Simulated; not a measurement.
# Zr5N2 at 2 levels of theory: results, times and hardware

The system is a crystal of composition Zr5N2. A run at the r²SCAN level (7 atoms, 12×12×12 k mesh) took 80 s, on 1 thread of an Intel Xeon 6975P-C (Granite Rapids). Every run below took under five minutes.

Starting cell: 7 atoms, space group R-3m, edges of 13.359 Å, angles of 14°, 17.45 Å³ per atom. Relaxation of cell and atoms, run with an electronic-structure code. Settings: plane waves to 420 eV with PAW; a 12×12×12 k mesh; no spin polarisation. PBE took 3.4 min on 1 thread of an Intel Xeon 6975P-C (Granite Rapids). Result: relaxed volume 17.47 Å³/atom, no gap.

Another cell: 7 atoms, space group R-3m, edges of 13.383 Å, angles of 14°, 17.47 Å³ per atom. Single point with forces and stress, run with an electronic-structure code. Settings: plane waves to 500 eV with PAW; a 12×12×12 k mesh; no spin polarisation. r²SCAN took 80 s on 1 thread of an Intel Xeon 6975P-C (Granite Rapids). Result: no gap, pressure −0.2 GPa, largest force 0.071 eV/Å.

The r²SCAN run was launched with `dft run input.yaml --threads 1 --pin off --max-ram 2560MiB --backend cpu --events-out ev --progress --plain --runs-dir out`.

Times are wall-clock times, each measured once on a shared host, where other jobs can slow it. The program was a development build of December 2026, and later builds may differ in speed. The results hold for the settings shown, and need not be converged.
